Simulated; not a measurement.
# C5H4F3NO at 3 levels of theory: results, times and hardware

C5H4F3NO (SMILES Oc1ccn(C(F)(F)F)c1) has 14 atoms, and is taken here as neutral and with spin multiplicity 1. A run at the CCSD(T)/def2-SVP level (160 basis functions) took 3.8 min, on 2 threads of an Intel Xeon at 2.5 GHz (Skylake/Cascade Lake). Every run below took under five minutes.

Neighbour distances include: C–F 1.35 Å, C–O 1.36 Å, C–N 1.39 to 1.42 Å, C–C 1.38 to 1.44 Å. Single points, run with an electronic-structure code. Each run used 2 threads of an Intel Xeon at 2.5 GHz (Skylake/Cascade Lake).
- MP2 (def2-TZVPP, 366 functions; 10 frozen orbitals): 56 s; energy −621.49916 hartree, correlation energy −1.96659 hartree
- CCSD(T) (def2-SVP, 160 functions; 10 frozen orbitals): 3.8 min; energy −620.42552 hartree, correlation energy −1.62998 hartree

No cost ratio is given, since the runs differ in settings.

Another geometry was used too. Neighbour distances include: C–F 1.34 to 1.35 Å, C–O 1.35 Å, C–N 1.37 to 1.39 Å, C–C 1.36 to 1.42 Å. Single point, run with an electronic-structure code. Settings: def2-SVP (160 functions); no search from other starts. r²SCAN-D4 took 7.5 s on 2 threads of an Intel Xeon at 2.5 GHz (Skylake/Cascade Lake). Result: energy −621.67099 hartree, HOMO–LUMO gap 4.84 eV.

The CCSD(T)/def2-SVP run was launched with `dft run input.yaml --threads 2 --pin off --max-ram 5220MiB --events-out events.jsonl --progress --plain --runs-dir runs`.

Each time is the wall time of a single run on a shared host, where other jobs can slow it. The program was a development build of December 2026, and later builds may differ in speed. Unless noted, its times include a search for a lower state from other starts. Results belong to these settings; their convergence is not shown here.
